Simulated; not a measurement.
What PBE and HSE06 cost for ZnBrCl

The system is a sheet of composition ZnBrCl. A run at the HSE06 level (3 atoms, 6×6×1 k mesh) took 14 min, on 1 thread of an Arm Neoverse V1.

Cell: 3 atoms, edges of 3.707, 3.707 and 29.629 Å, angles of 90°, 90° and 120°. Single points with forces, stress, bands on a path, DOS and populations, run with an electronic-structure code. Settings: plane waves to 420 eV with PAW; a 6×6×1 k mesh; no spin polarisation. Each run used 1 thread of an Arm Neoverse V1.

Method  Gap (eV)  Largest force (eV/Å)  Wall time  Notes
LDA     3.36      0.546                 52 s       also Bader charges
PBE     3.59      0.003                 52 s       also Bader charges and fields on a grid
HSE06   4.90      0.164                 14 min     also fields on a grid

No ratio to PBE is drawn for HSE06, since the runs differ in settings. The gap is 1.31 eV wider with HSE06 than with PBE.

The HSE06 run was launched with:
    dft run input.yaml --threads 1 --pin off --max-ram 2048MiB --backend cpu --events-out ev --progress --plain --runs-dir out

Each time is the wall time of a single run on a shared host, where other jobs can slow it. The times of the program are those of a development build of December 2026. Gaps are read on the k mesh, which can miss the band edges. The results hold for the settings shown, and need not be converged.
